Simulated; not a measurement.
# What HF and r²SCAN cost for CH2AlPTe

CH2AlPTe (SMILES [CH2]1[Al-2]=[Te+2]=P1) has 6 atoms, and is taken here as neutral and with spin multiplicity 1. A run at the r²SCAN-D4/def2-SVP level (86 basis functions) took 4.8 s, on 1 thread of an Intel Xeon at 2.5 GHz (Skylake/Cascade Lake). Every run below took under ten seconds.

Neighbour distances include: P–Te 2.40 Å, Al–Te 2.65 Å, C–P 1.81 Å, Al–C 2.10 Å. Single points, run with an electronic-structure code. Each run used 1 thread of an Intel Xeon at 2.5 GHz (Skylake/Cascade Lake).

| Method | Basis | Energy (hartree) | Wall time | Notes |
| --- | --- | --- | --- | --- |
| r²SCAN-D4 | def2-SVP (86 functions) | −890.92896 | 4.8 s | no search from other starts; core potential |
| HF | STO-3G (52 functions) | −7161.59910 | 2.8 s |  |

No ratio is drawn from the two times, since the runs differ in settings.

The r²SCAN-D4/def2-SVP run was launched with `dft run input.yaml --threads 1 --pin off --max-ram 2610MiB --events-out events.jsonl --progress --plain --runs-dir runs`.

Each time is the wall time of a single run on a host shared with other jobs, which makes it rough. The times of the program are those of a development build of December 2026. Unless noted, its times include a search for a lower state from other starts. Results belong to these settings; their convergence is not shown here.
